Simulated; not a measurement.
# WHO: results and run times by method

WHO has 3 atoms, and is taken here with a charge of +1 and with spin multiplicity 7, which need not be its ground state. A run at the B2PLYP/def2-QZVPP level (168 basis functions) took 9.5 s, on one NVIDIA H100 GPU and 2 threads of an AMD EPYC 7R13 (Zen 3).

Neighbour distances: W–O 1.97 Å, W–H 1.72 Å. Single points, run with an electronic-structure code. Settings: unrestricted; core potential.

| Method | Basis | Energy (hartree) | Correlation energy (hartree) | Wall time | Hardware | Notes |
| --- | --- | --- | --- | --- | --- | --- |
| BLYP | def2-QZVPP (168 functions) | −142.35692 | – | 8.0 s | 1 × NVIDIA H100 + 2 threads, AMD EPYC 7R13 (Zen 3) |  |
| PBE | def2-QZVPP (168 functions) | −142.33697 | – | 4.8 s | 1 × NVIDIA H100 + 2 threads, AMD EPYC 7R13 (Zen 3) |  |
| B97M-V | def2-QZVPP (168 functions) | −142.35374 | – | 14 s | 1 × NVIDIA H100 + 2 threads, AMD EPYC 7R13 (Zen 3) |  |
| r²SCAN | def2-QZVPP (168 functions) | −142.38989 | – | 9.0 s | 1 × NVIDIA H100 + 2 threads, AMD EPYC 7R13 (Zen 3) |  |
| HF | def2-QZVPP (168 functions) | −141.45938 | – | 21 s | 1 thread, AMD EPYC 7R13 (Zen 3) |  |
| B3LYP | def2-QZVPP (168 functions) | −142.39580 | – | 4.6 s | 1 × NVIDIA H100 + 2 threads, AMD EPYC 7R13 (Zen 3) |  |
| PBE0 | def2-QZVPP (168 functions) | −142.28886 | – | 7.0 s | 1 × NVIDIA H100 + 2 threads, AMD EPYC 7R13 (Zen 3) |  |
| ωB97M-V | def2-QZVPP (168 functions) | −142.24715 | – | 7.0 s | 1 × NVIDIA H100 + 2 threads, AMD EPYC 7R13 (Zen 3) |  |
| B2PLYP | def2-QZVPP (168 functions) | −142.12440 | – | 9.5 s | 1 × NVIDIA H100 + 2 threads, AMD EPYC 7R13 (Zen 3) | 5 frozen orbitals |
| RPA@PBE | def2-SVP (51 functions) | −141.70803 | −0.43541 | 12 s | 1 thread, Arm Neoverse V1 | 5 frozen orbitals |

No ratio to PBE/def2-QZVPP is drawn for the higher levels, because of different hardware or settings or searches for a lower state.

The B2PLYP/def2-QZVPP run was launched with `dft run in.yaml --threads 2 --pin off --events-out ev --progress --plain --max-ram 24576MiB --backend cuda --devices 0, --max-vram 18GiB`.

Each time is the wall time of a single run on a shared host, where other jobs can slow it. Other jobs may have used the GPU too. The times of the program are those of a development build of December 2026. Unless noted, its times include a search for a lower state from other starts. Results belong to these settings; their convergence is not shown here.
